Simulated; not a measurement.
# CH2FSi: results and run times by method

CH2FSi has 5 atoms, and is taken here with a charge of +1 and with spin multiplicity 1. A run at the CCSD(T)/def2-TZVPP level (132 basis functions) finished in 7.0 s, on 2 threads of an Intel Xeon 6975P-C (Granite Rapids). Every run below took under ten seconds.

Neighbour distances: Si–F 1.54 Å, Si–C 1.75 Å, C–H 1.10 Å. Single points, computed with an electronic-structure code. Settings: def2-TZVPP (132 functions). Each one ran with 2 threads of an Intel Xeon 6975P-C (Granite Rapids).

| Method | Energy (hartree) | Correlation energy (hartree) | HOMO–LUMO gap (eV) | Wall time | Notes |
| --- | --- | --- | --- | --- | --- |
| PBE-D4 | −428.05555 | – | – | 0.80 s |  |
| r²SCAN-D4 | −428.25232 | – | – | 1.5 s |  |
| B3LYP-D4 | −428.37192 | – | – | 1.3 s |  |
| PBE0-D4 | −428.07631 | – | 3.79 | 1.2 s |  |
| ωB97M-V | −428.28371 | – | – | 2.6 s |  |
| CCSD(T) | −427.66909 | −0.54426 | – | 7.0 s | 7 frozen orbitals |

On like hardware and at like settings, ωB97M-V took about 1.7 times as long as r²SCAN-D4, and CCSD(T) about 4.7 times.

The CCSD(T) run was launched with `dft run in.yaml --threads 2 --pin off --events-out ev --progress --plain --max-ram 4352MiB`.

Each time is the wall time of a single run on a host shared with other jobs, which makes it rough. The times of the program are those of a development build of December 2026. Unless noted, its times include a search for a lower state from other starts. The results hold for the settings shown, and need not be converged.
